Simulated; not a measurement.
# What PBEsol and HSE06 cost for Cs7BPb8Br23

The system is a supercell of composition Cs7BPb8Br23. A run at the HSE06 level (39 atoms, 1×1×1 shifted k mesh) needed 48 s, on one NVIDIA H100 GPU and 4 threads of an AMD EPYC 7R13 (Zen 3). Every run below took under five minutes.

Cell: 39 atoms, edges of 11.763 Å, angles of 90°, 41.74 Å³ per atom. Single point with forces, populations, fields on a grid and analysis of states, computed with an electronic-structure code. Settings: plane waves to 420 eV with PAW; a 1×1×1 shifted k mesh; spin-polarised; symmetry off. HSE06 took 48 s on one NVIDIA H100 GPU and 4 threads of an AMD EPYC 7R13 (Zen 3). Result: largest force 0.106 eV/Å.

At one k point in this cell, the results of HSE06 may be off.

Starting cell: 39 atoms, edges of 11.763 Å, angles of 90°, 41.74 Å³ per atom. Its atoms' positions may differ from those above. Relaxation of the atoms, computed with an electronic-structure code. Further output: populations. Settings: plane waves to 420 eV with PAW; a 1×1×1 shifted k mesh; spin-polarised; symmetry off. PBEsol took 96 s on one NVIDIA H100 GPU and 4 threads of an AMD EPYC 7R13 (Zen 3). Result: gap 0.47 eV, net moment 1.00 μB.

The HSE06 run was launched with `dft run in.yaml --threads 4 --pin off --max-ram 61750MiB --runs-dir r --events-out ev --progress --plain --backend cuda --devices 0, --max-vram 37GiB`.

Times are wall-clock times, each measured once on a host shared with other jobs, which makes it rough. Other jobs may have used the GPU too. The times of the program are those of a development build of December 2026. With spin, its times can include a search for a lower state. Gaps lie between the cell's highest filled and lowest empty level on the k mesh. The results hold for the settings shown, and need not be converged.
